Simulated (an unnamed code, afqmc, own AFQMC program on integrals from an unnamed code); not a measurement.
# The cost of calculations on CH3Al

CH3Al has 5 atoms, and is taken here as neutral and with spin multiplicity 1. A run at the CCSD(T)/def2-QZVPP level (217 basis functions) finished in 2.4 min in the unnamed code, on 1 thread of an Intel Xeon Platinum 8375C (Ice Lake).

Neighbour distances: Al–C 1.78 Å, Al–H 1.57 Å, C–H 1.09 Å. The geometry need not be a minimum. Single points, computed with the unnamed code.

| Method | Basis | Energy (hartree) | Correlation energy (hartree) | Wall time | Hardware | Notes |
| --- | --- | --- | --- | --- | --- | --- |
| PBE | cc-pVDZ (47 functions) | −282.04072 | – | 1.2 s | 1 thread, Arm Neoverse V1 | unrestricted |
| r²SCAN | cc-pVDZ (47 functions) | −282.18178 | – | 3.9 s | 1 thread, Arm Neoverse V1 | unrestricted |
| HF | cc-pVDZ (47 functions) | −281.42929 | – | 0.99 s | 1 thread, Arm Neoverse V1 | unrestricted |
| B3LYP | cc-pVDZ (47 functions) | −282.26198 | – | 1.7 s | 1 thread, Arm Neoverse V1 | unrestricted |
| PBE0 | cc-pVDZ (47 functions) | −282.06911 | – | 1.6 s | 1 thread, Arm Neoverse V1 | unrestricted |
| ωB97M-V | cc-pVDZ (47 functions) | −282.19175 | – | 8.0 s | 1 thread, Arm Neoverse V1 | unrestricted |
| PBE-QIDH | cc-pVDZ (47 functions) | −281.95853 | – | 9.0 s | 1 thread, Arm Neoverse V1 | 6 frozen orbitals; unrestricted |
| MP2 | cc-pVDZ (47 functions) | −281.61969 | −0.19040 | 2.2 s | 1 thread, Arm Neoverse V1 | 6 frozen orbitals; unrestricted; no search from other starts; also forces |
| RPA@PBE | cc-pVDZ (47 functions) | −281.78420 | −0.37496 | 2.1 s | 1 thread, Arm Neoverse V1 | 6 frozen orbitals; unrestricted |
| CCSD(T) | cc-pVDZ (47 functions) | −281.67035 | −0.24446 | 1.3 s | 1 thread, Arm Neoverse V1 | 6 frozen orbitals; also forces |
| CCSD(T) | def2-QZVPP (217 functions) | −281.75752 | −0.29993 | 2.4 min | 1 thread, Intel Xeon Platinum 8375C (Ice Lake) | 6 frozen orbitals |
| CCSDT(Q) | cc-pVDZ (47 functions) | −281.67211 | −0.24623 | 7.0 s | 1 thread, Arm Neoverse V1 | 6 frozen orbitals |

No ratio to PBE/cc-pVDZ is drawn for the higher levels, because of different hardware or settings or searches for a lower state. ⟨S²⟩ of the unrestricted determinant reaches 0.39, against 0.00 for a pure spin state. CCSDT(Q)/cc-pVDZ lies 1.76 millihartree below CCSD(T)/cc-pVDZ.

The geometry is the same as above. Single point, computed with afqmc (an in-house AFQMC program). Settings: cc-pVDZ (47 functions); unrestricted; 10 correlated electrons; integrals made beforehand. AFQMC/HF (phaseless, with the HF trial state; statistical error 2.05 millihartree) result: energy −281.66818 hartree.

The CCSD(T)/def2-QZVPP run was launched with `dft run in.yaml --threads 1 --pin off --events-out ev --progress --plain --max-ram 1843MiB`.

Times are wall-clock times, each measured once on a shared host, where other jobs can slow it. The unnamed code was a development build of December 2026, and later builds may differ in speed. Unless noted, its times include a search for a lower state from other starts. The results hold for the settings shown, and need not be converged.
